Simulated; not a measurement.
# Timings for CH3AlSi: r²SCAN, CCSD(T) and more

CH3AlSi (SMILES [Al][CH]=[SiH2]) has 6 atoms, and is taken here as neutral and with spin multiplicity 1. A run at the CCSD(T)/def2-TZVPP level (157 basis functions) took 29 s, on 2 threads of an AMD EPYC (Zen 3). Every run below took under a minute.

Neighbour distances: Si–C 1.71 Å, Al–C 1.96 Å, Si–H 1.48 Å, C–H 1.09 Å. Single points, computed with an electronic-structure code. Each one ran with 2 threads of an AMD EPYC (Zen 3).
- PBE0 (def2-TZVPD, 150 functions; also forces): 9.7 s; energy −571.49272 hartree, HOMO–LUMO gap 3.76 eV, dipole 1.80 D
- CCSD(T) (def2-TZVPP, 157 functions; 11 frozen orbitals): 29 s; energy −570.81106 hartree, correlation energy −0.39311 hartree

No cost ratio is given, since the runs differ in settings.

Another geometry was used too. Neighbour distances: Si–C 1.77 Å, Al–C 1.97 Å, Si–H 1.47 Å, C–H 1.11 Å. Single point, run with an electronic-structure code. Settings: def2-SVP (65 functions); no search from other starts. r²SCAN-D4 took 2.8 s on 2 threads of an AMD EPYC (Zen 3). Result: energy −571.46582 hartree.

The CCSD(T)/def2-TZVPP run was launched with `dft run input.yaml --threads 2 --pin off --max-ram 4350MiB --events-out events.jsonl --progress --plain --runs-dir runs`.

Times are wall-clock times, each measured once on a shared host, where other jobs can slow it. The program was a development build of December 2026, and later builds may differ in speed. Unless noted, its times include a search for a lower state from other starts. Results belong to these settings; their convergence is not shown here.
